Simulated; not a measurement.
How long does CCSD(T) take for C3H4BFO?

C3H4BFO (SMILES C=CC1OB1F) has 10 atoms, and is taken here as neutral and with spin multiplicity 1. A run at the CCSD(T)/def2-TZVPP level (242 basis functions) took 3.1 min, on 4 threads of an Arm Neoverse V1. Every run below took under five minutes.

Neighbour distances include: C–O 1.56 Å, B–F 1.31 Å, B–O 1.32 Å, C–C 1.33 to 1.46 Å. Single points, run with an electronic-structure code. Each run used 4 threads of an Arm Neoverse V1.

Method     Basis                       Energy (hartree)  Correlation energy (hartree)  HOMO–LUMO gap (eV)  Dipole (D)  Wall time  Notes
LDA        def2-TZVPP (242 functions)  −314.27384        –                             4.58                –           1.2 s
BLYP-D4    def2-TZVPP (242 functions)  −316.73964        –                             4.63                –           2.1 s
B97M-V     def2-TZVPP (242 functions)  −316.76073        –                             5.15                –           9.5 s
r²SCAN-D4  def2-TZVPP (242 functions)  −316.63820        –                             5.06                1.67        4.7 s      also forces
HSE06-D4   def2-TZVPP (242 functions)  −316.43624        –                             6.01                –           3.1 s
LC-ωPBE    def2-TZVPP (242 functions)  −316.59182        –                             11.75               –           2.5 s
PBE0-D4    def2-TZVPP (242 functions)  −316.45217        –                             6.79                –           2.8 s
B2PLYP     def2-TZVPP (242 functions)  −316.57233        –                             –                   –           6.0 s      6 frozen orbitals
MP2        def2-QZVPP (462 functions)  −316.22210        −1.13196                      –                   –           23 s       6 frozen orbitals
RPA@PBE    def2-TZVPP (242 functions)  −316.66153        −1.65023                      –                   –           6.0 s      6 frozen orbitals
CCSD(T)    def2-TZVPP (242 functions)  −316.19671        −1.12081                      –                   –           3.1 min    6 frozen orbitals

At the same numerical settings on the same kind of machine, B2PLYP/def2-TZVPP took about 4.8 times as long as LDA/def2-TZVPP, RPA@PBE/def2-TZVPP about 4.8 times and CCSD(T)/def2-TZVPP about 150 times. No ratio to LDA/def2-TZVPP is drawn for r²SCAN-D4/def2-TZVPP or MP2/def2-QZVPP, since the runs differ in settings.

The CCSD(T)/def2-TZVPP run was launched with:
    dft run in.yaml --threads 4 --pin off --events-out ev --progress --plain --max-ram 10444MiB

Times are wall-clock times, each measured once on a host shared with other jobs, which makes it rough. The times of the program are those of a development build of December 2026. Unless noted, its times include a search for a lower state from other starts. Results belong to these settings; their convergence is not shown here.
